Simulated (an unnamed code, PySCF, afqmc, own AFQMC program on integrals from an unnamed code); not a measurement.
# AFQMC/CISD for GaNH4SO

GaNH4SO has 8 atoms, and is taken here as neutral and with spin multiplicity 1, run at the AFQMC/CISD/def2-TZVP level (171 basis functions) in afqmc, building on an earlier run.

Neighbour distances include: Ga–S 2.20 Å, Ga–O 1.78 Å, Ga–N 1.81 Å, S–H 1.35 Å. Single points, computed with the unnamed code.

| Method | Basis | Energy (hartree) | Correlation energy (hartree) | Wall time | Hardware | Notes |
| --- | --- | --- | --- | --- | --- | --- |
| PBE | def2-TZVP (171 functions) | −2454.98152 | – | 6.0 s | 1 thread, AMD EPYC 7R13 (Zen 3) | unrestricted |
| r²SCAN | def2-TZVP (171 functions) | −2455.48943 | – | 12 s | 1 thread, AMD EPYC 7R13 (Zen 3) | unrestricted |
| HF | def2-TZVP (171 functions) | −2452.58807 | – | 5.5 s | 1 × NVIDIA H100 + 1 thread, AMD EPYC 7R13 (Zen 3) | unrestricted |
| B3LYP | def2-TZVP (171 functions) | −2455.66164 | – | 8.5 s | 1 thread, AMD EPYC 7R13 (Zen 3) | unrestricted |
| PBE0 | def2-TZVP (171 functions) | −2455.05593 | – | 9.0 s | 1 thread, AMD EPYC 7R13 (Zen 3) | unrestricted |
| ωB97M-V | def2-TZVP (171 functions) | −2455.42090 | – | 24 s | 1 thread, AMD EPYC 7R13 (Zen 3) | unrestricted |
| B2PLYP | def2-TZVP (171 functions) | −2454.95859 | – | 11 s | 1 thread, AMD EPYC 7R13 (Zen 3) | 21 frozen orbitals; unrestricted |
| CCSD(T) | def2-TZVPP (208 functions) | −2453.36454 | −0.77233 | 4.3 s | 1 × NVIDIA H100 + 1 thread, AMD EPYC 7R13 (Zen 3) | 21 frozen orbitals |
| CCSD(T) | def2-QZVPP (393 functions) | −2453.47559 | −0.82513 | 19 s | 1 × NVIDIA H100 + 1 thread, AMD EPYC 7R13 (Zen 3) | 21 frozen orbitals |

No ratio to PBE/def2-TZVP is drawn for the higher levels, because of different hardware or settings or searches for a lower state. A busy host probably lengthened these runs.

The geometry is the same as above. Single point, run with afqmc (an in-house AFQMC program). Settings: def2-TZVP (171 functions); 24 correlated electrons; integrals made beforehand; AFQMC/CISD (phaseless, with the CISD trial state; statistical error 0.47 millihartree). Result: energy −2453.34760 hartree.

A busy host probably lengthened the run of AFQMC/CISD.

Neighbour distances at the start include: Ga–S 2.21 Å, Ga–O 1.75 Å, Ga–N 1.85 Å, S–H 1.33 Å. Geometry optimisation, run with the unnamed code. Settings: def2-SVP (98 functions). PBE0 took 34 s on one NVIDIA H100 GPU and 1 thread of an AMD EPYC 7R13 (Zen 3). Result: energy −2454.50712 hartree, dipole 2.68 D.

A busy host probably lengthened the run of PBE0.

The geometry is the same as at the start just above. Single point, computed with PySCF 2.14.0. Settings: 6-311G** (130 functions); MP2 (16 frozen orbitals). Result: energy −2453.26288 hartree, correlation energy −0.75073 hartree.

The AFQMC/CISD/def2-TZVP run was launched with `afqmc ham --method phaseless --trial cisd --walkers 900 --populations 20 --least-time 60 --time-step 0.005 --steps-per-block 50 --equilibration-blocks 28 --max-blocks 4000 --target-error 0.0003 --factor-cut 1e-05 --seed 9133 --release-times 0.21,0.42,0.63,0.9 --release-step 0.03 --release-every 5 --taylor-order 6`.

Times are wall-clock times, each measured once on a host shared with other jobs, which makes it rough. Other jobs may have used the GPU too. The times of the unnamed code are those of a development build of December 2026. Unless noted, its times include a search for a lower state from other starts. The results hold for the settings shown, and need not be converged.
